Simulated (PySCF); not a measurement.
# C3H6B2Cl2F2: results and run times by method

C3H6B2Cl2F2 (SMILES CC(CB(F)F)B(Cl)Cl) has 15 atoms, and is taken here as neutral and with spin multiplicity 1. A TDDFT calculation at the PBE0/def2-SVPD level (248 basis functions) finished in 58 s in PySCF, on 1 thread of an Arm Neoverse V1. Every run below took under a minute.

Neighbour distances include: B–Cl 1.71 Å, B–F 1.32 Å, C–C 1.54 to 1.56 Å, B–C 1.58 to 1.60 Å. TDDFT calculations with polarisability, computed with PySCF 2.14.0 (with in-house routines). Settings: density fitting. Hardware for each run: 1 thread of an Arm Neoverse V1.

| Method | Basis | Lowest singlet excitation (eV) | HOMO–LUMO gap (eV) | Wall time | Notes |
| --- | --- | --- | --- | --- | --- |
| revPBE | pcseg-1 (164 functions) | 5.26 | 5.06 | 19 s | 6 singlets and 2 triplets; Tamm–Dancoff; continuum solvent, water |
| PBE0 | def2-SVPD (248 functions) | 5.64 | 7.27 | 58 s | 6 singlets and 2 triplets; also fields on a grid |

No ratio is drawn from the two times, since the runs differ in settings.

Each time is the wall time of a single run on a shared host, where other jobs can slow it. The results hold for the settings shown, and need not be converged.
